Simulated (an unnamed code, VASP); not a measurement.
# The cost of calculations on La2GaP3

The system is a crystal of composition La2GaP3. A relaxation of cell and atoms at the r²SCAN+rVV10 level (6 atoms, 6×6×4 k mesh) needed 3.4 min in the unnamed code, on 2 threads of an AMD EPYC 7R13 (Zen 3).

Starting cell: 6 atoms, space group Pmm2, edges of 4.276, 3.995 and 7.626 Å, angles of 90°, 21.71 Å³ per atom. Relaxation of cell and atoms, run with the unnamed code. Settings: plane waves to 500 eV with PAW; a 6×6×4 k mesh; no spin polarisation. r²SCAN+rVV10 took 3.4 min on 2 threads of an AMD EPYC 7R13 (Zen 3). Result: relaxed volume 22.77 Å³/atom, no gap.

The cell is the same as at the start above. Single point with forces and stress, computed with VASP 6.6.1. Settings: plane waves to 500 eV with PAW (Ga_d, La, P); a 4×6×4 k mesh; no spin polarisation; PBEsol. Result: no gap, pressure −0.1 GPa, largest force 0.023 eV/Å.

The r²SCAN+rVV10 run was launched with `dft run input.yaml --threads 2 --pin off --max-ram 18432MiB --backend cpu --events-out ev --progress --plain --runs-dir out`.

Each time is the wall time of a single run on a shared host, where other jobs can slow it. The times of the unnamed code are those of a development build of December 2026. The results hold for the settings shown, and need not be converged.
